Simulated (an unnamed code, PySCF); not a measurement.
Timings for C3H5Ga: r²SCAN and more

C3H5Ga (SMILES CC#[C][GaH2]) has 9 atoms, and is taken here as neutral and with spin multiplicity 1.

Neighbour distances: Ga–C 1.94 Å, C–C 1.21 to 1.45 Å, Ga–H 1.56 Å, C–H 1.09 Å. Single points, computed with the unnamed code. Each run used 2 threads of an Intel Xeon at 2.7 GHz.

Method     Basis                    Energy (hartree)  Wall time  Notes
r²SCAN-D4  def2-SVP (99 functions)  −2041.69068       1.6 s      no search from other starts
HF         STO-3G (38 functions)    −2015.91996       0.59 s

No cost ratio is given, since the runs differ in settings.

Another geometry was used too. Neighbour distances: Ga–C 1.91 Å, C–C 1.22 to 1.45 Å, Ga–H 1.56 to 1.57 Å, C–H 1.10 Å. TDDFT calculation with polarisability, run with PySCF 2.14.0 (with in-house routines). Settings: def2-SVPD (138 functions); density fitting; continuum solvent, acetone; CAM-B3LYP (6 singlets). Result: lowest singlet excitation 4.58 eV, HOMO–LUMO gap 8.16 eV.

The r²SCAN-D4/def2-SVP run was launched with:
    dft run input.yaml --threads 2 --pin off --max-ram 4350MiB --events-out events.jsonl --progress --plain --runs-dir runs

Each time is the wall time of a single run on a host shared with other jobs, which makes it rough. The times of the unnamed code are those of a development build of December 2026. Unless noted, its times include a search for a lower state from other starts. Results belong to these settings; their convergence is not shown here.
